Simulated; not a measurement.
# What PBE and r²SCAN cost for Rh2S3

The system is a crystal of composition Rh2S3. A relaxation of cell and atoms at the r²SCAN level (10 atoms, 6×6×6 k mesh) needed 87 s, on 4 threads of an Intel Xeon at 2.5 GHz (Skylake/Cascade Lake).

Starting cell: 10 atoms, space group R-3c, edges of 6.295 Å, angles of 56.8°, 16.32 Å³ per atom. Relaxations of cell and atoms, computed with an electronic-structure code. Settings: a 6×6×6 k mesh; no spin polarisation.
- PBE (plane waves to 420 eV with PAW): 36 s on 4 threads of an Intel Xeon Platinum 8259CL (Cascade Lake); relaxed volume 16.53 Å³/atom, gap 0.44 eV
- r²SCAN (plane waves to 500 eV with PAW): 87 s on 4 threads of an Intel Xeon at 2.5 GHz (Skylake/Cascade Lake); relaxed volume 16.33 Å³/atom, gap 0.67 eV

No cost ratio is given, since the runs differ in hardware and settings.

The r²SCAN run was launched with `dft run input.yaml --threads 4 --pin off --max-ram 8192MiB --backend cpu --events-out ev --progress --plain --runs-dir out`.

Times are wall-clock times, each measured once on a host shared with other jobs, which makes it rough. The program was a development build of December 2026, and later builds may differ in speed. Gaps are read on the k mesh, which can miss the band edges. Results belong to these settings; their convergence is not shown here.
